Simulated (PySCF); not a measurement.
# The cost of calculations on PNH5

PNH5 has 7 atoms, and is taken here as neutral and with spin multiplicity 2. A run at the PBE-QIDH/def2-TZVPP level (143 basis functions) finished in 2.6 min in PySCF, on 1 thread of an AMD EPYC (Zen 3). Every run below took under five minutes.

Neighbour distances: P–H 1.42 Å, N–H 1.01 Å. No bond of normal length joins PH2 and NH3, which come within 2.95 Å. The geometry comes from a search for a transition state. Single points, computed with PySCF 2.14.0. Settings: unrestricted; density fitting. Hardware for each run: 1 thread of an AMD EPYC (Zen 3).

| Method | Basis | Energy (hartree) | Correlation energy (hartree) | Dipole (D) | Wall time | Notes |
| --- | --- | --- | --- | --- | --- | --- |
| PBE-D4 | def2-TZVPP (143 functions) | −398.86507 | – | 0.89 | 25 s |  |
| SVWN5 | def2-TZVPP (143 functions) | −397.33424 | – | 0.84 | 17 s |  |
| r²SCAN-D4 | def2-TZVPP (143 functions) | −399.03766 | – | 1.10 | 48 s |  |
| B3LYP-D4 | def2-TZVPP (143 functions) | −399.13074 | – | 1.15 | 20 s |  |
| PBE0-D4 | def2-TZVPP (143 functions) | −398.90031 | – | 1.25 | 3.0 min |  |
| ωB97M-V | def2-TZVPP (143 functions) | −399.03421 | – | 1.31 | 2.1 min |  |
| PBE-QIDH | def2-TZVPP (143 functions) | −398.80334 | – | – | 2.6 min | 6 frozen orbitals |
| CCSD(T) | def2-SVP (57 functions) | −398.25429 | −0.34317 | – | 32 s | 6 frozen orbitals |

At the same numerical settings on the same kind of machine, r²SCAN-D4/def2-TZVPP took about 2.0 times as long as PBE-D4/def2-TZVPP, ωB97M-V/def2-TZVPP about 5.2 times and PBE-QIDH/def2-TZVPP about 6.3 times. No ratio to PBE-D4/def2-TZVPP is drawn for CCSD(T)/def2-SVP, since the runs differ in settings.

The PBE-QIDH/def2-TZVPP run was launched with `python input.py`.

Times are wall-clock times, each measured once on a host shared with other jobs, which makes it rough. Results belong to these settings; their convergence is not shown here.
